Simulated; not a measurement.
# Timings for C4H4ClNO2: r²SCAN, CCSD(T) and more

C4H4ClNO2 (SMILES COc1nc(Cl)co1) has 12 atoms, and is taken here as neutral and with spin multiplicity 1. A run at the CCSD(T)/def2-SVP level (136 basis functions) finished in 23 s, on 4 threads of an Arm Neoverse V2. Every run below took under a minute.

Neighbour distances include: C–Cl 1.71 Å, C–O 1.32 to 1.43 Å, C–N 1.30 to 1.38 Å, C–C 1.36 Å. Single points, run with an electronic-structure code. Each run used 4 threads of an Arm Neoverse V2.

| Method | Basis | Energy (hartree) | Correlation energy (hartree) | Wall time | Notes |
| --- | --- | --- | --- | --- | --- |
| MP2 | def2-TZVPP (315 functions) | −819.07400 | −1.48062 | 6.9 s | 12 frozen orbitals |
| CCSD(T) | def2-SVP (136 functions) | −818.27675 | −1.26138 | 23 s | 12 frozen orbitals |

No ratio is drawn from the two times, since the runs differ in settings.

Another geometry was used too. Neighbour distances include: C–Cl 1.69 Å, C–O 1.31 to 1.42 Å, C–N 1.29 to 1.37 Å, C–C 1.36 Å. Single point, computed with an electronic-structure code. Settings: def2-SVP (136 functions); no search from other starts. r²SCAN-D4 took 1.5 s on 4 threads of an Arm Neoverse V2. Result: energy −819.56575 hartree.

The CCSD(T)/def2-SVP run was launched with `dft run input.yaml --threads 4 --pin off --max-ram 7830MiB --events-out events.jsonl --progress --plain --runs-dir runs`.

Times are wall-clock times, each measured once on a shared host, where other jobs can slow it. The program was a development build of December 2026, and later builds may differ in speed. Unless noted, its times include a search for a lower state from other starts. The results hold for the settings shown, and need not be converged.
